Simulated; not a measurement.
# How long does r²SCAN take for Sb2O5?

The system is a crystal of composition Sb2O5. A run at the r²SCAN level (14 atoms, 8×3×9 k mesh) finished in 54 s, on 1 thread of an Intel Xeon 6975P-C (Granite Rapids). Every run below took under a minute.

Cell: 14 atoms, space group Pmmn, edges of 3.969, 12.972 and 3.840 Å, angles of 90°, 14.13 Å³ per atom. Single points with forces and stress, run with an electronic-structure code. Settings: no spin polarisation. Hardware for each run: 1 thread of an Intel Xeon 6975P-C (Granite Rapids).

| Method | Basis | k mesh | Gap (eV) | Pressure (GPa) | Largest force (eV/Å) | Wall time | Notes |
| --- | --- | --- | --- | --- | --- | --- | --- |
| PBE | PAW, 420 eV | 4×2×6 | none | 0.5 | 0.119 | 10 s |  |
| r²SCAN | PAW, 500 eV | 8×3×9 | none | −7.3 | 0.215 | 54 s | also populations and field gradients |

No cost ratio is given, since the runs differ in settings.

The r²SCAN run was launched with `dft run input.yaml --threads 1 --pin off --max-ram 3072MiB --backend cpu --events-out ev --progress --plain --runs-dir out`.

Times are wall-clock times, each measured once on a host shared with other jobs, which makes it rough. The program was a development build of December 2026, and later builds may differ in speed. The results hold for the settings shown, and need not be converged.
